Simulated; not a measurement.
# The cost of calculations on SnH3SeS

SnH3SeS (SMILES [SeH][SH]=[SnH+]) has 6 atoms, and is taken here with a charge of +1 and with spin multiplicity 1. A run at the r²SCAN-D4/def2-SVP level (91 basis functions) finished in 2.0 s, on 2 threads of an Arm Neoverse V1. Every run below took under ten seconds.

Neighbour distances include: Sn–S 2.64 Å, Se–S 2.25 Å, Sn–H 1.84 Å, Se–H 1.45 Å. Single points, computed with an electronic-structure code. Each run used 2 threads of an Arm Neoverse V1.

| Method | Basis | Energy (hartree) | Wall time | Notes |
| --- | --- | --- | --- | --- |
| r²SCAN-D4 | def2-SVP (91 functions) | −3015.20464 | 2.0 s | no search from other starts; core potential |
| HF | STO-3G (57 functions) | −8731.59228 | 0.55 s |  |

No ratio is drawn from the two times, since the runs differ in settings.

The r²SCAN-D4/def2-SVP run was launched with `dft run input.yaml --threads 2 --pin off --max-ram 4350MiB --events-out events.jsonl --progress --plain --runs-dir runs`.

Each time is the wall time of a single run on a host shared with other jobs, which makes it rough. The program was a development build of December 2026, and later builds may differ in speed. Unless noted, its times include a search for a lower state from other starts. The results hold for the settings shown, and need not be converged.
